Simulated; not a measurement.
# How long does CCSD(T) take for CH5ClGeS?

CH5ClGeS (SMILES S[CH2][GeH2][Cl]) has 9 atoms, and is taken here as neutral and with spin multiplicity 1. A run at the CCSD(T)/def2-TZVPP level (233 basis functions) needed 77 s, on 4 threads of an Intel Xeon Platinum 8259CL (Cascade Lake).

Neighbour distances include: Ge–Cl 2.16 Å, Ge–C 1.95 Å, C–S 1.81 Å, Ge–H 1.53 to 1.54 Å. Single points, run with an electronic-structure code. Each one ran with 4 threads of an Intel Xeon Platinum 8259CL (Cascade Lake).

| Method | Basis | Energy (hartree) | Correlation energy (hartree) | HOMO–LUMO gap (eV) | Dipole (D) | Wall time | Notes |
| --- | --- | --- | --- | --- | --- | --- | --- |
| PBE-D4 | def2-TZVPP (233 functions) | −2975.86312 | – | 4.62 | 2.05 | 2.3 s | also forces |
| r²SCAN-D4 | def2-TZVPP (233 functions) | −2976.50149 | – | 5.19 | 2.15 | 3.8 s | also forces |
| B3LYP-D4 | def2-TZVPP (233 functions) | −2976.68667 | – | 6.27 | 2.14 | 4.7 s | also forces |
| PBE0-D4 | def2-TZVPP (233 functions) | −2975.99666 | – | 6.76 | – | 3.2 s |  |
| ωB97X-V | def2-TZVPP (233 functions) | −2976.26372 | – | 11.22 | – | 7.5 s |  |
| B2PLYP | def2-TZVPP (233 functions) | −2975.92463 | – | – | – | 4.7 s | 20 frozen orbitals |
| MP2 | def2-QZVPP (436 functions) | −2974.43991 | −1.11230 | – | – | 19 s | 20 frozen orbitals |
| CCSD(T) | def2-TZVPP (233 functions) | −2974.14603 | −0.88644 | – | – | 77 s | 20 frozen orbitals |

With matching settings and hardware, r²SCAN-D4/def2-TZVPP took about 1.7 times as long as PBE-D4/def2-TZVPP, and B3LYP-D4/def2-TZVPP about 2.1 times. No ratio to PBE-D4/def2-TZVPP is drawn for the other higher levels, since the runs differ in settings.

The CCSD(T)/def2-TZVPP run was launched with `dft run in.yaml --threads 4 --pin off --events-out ev --progress --plain --max-ram 10444MiB`.

Times are wall-clock times, each measured once on a host shared with other jobs, which makes it rough. The times of the program are those of a development build of December 2026. Unless noted, its times include a search for a lower state from other starts. Results belong to these settings; their convergence is not shown here.
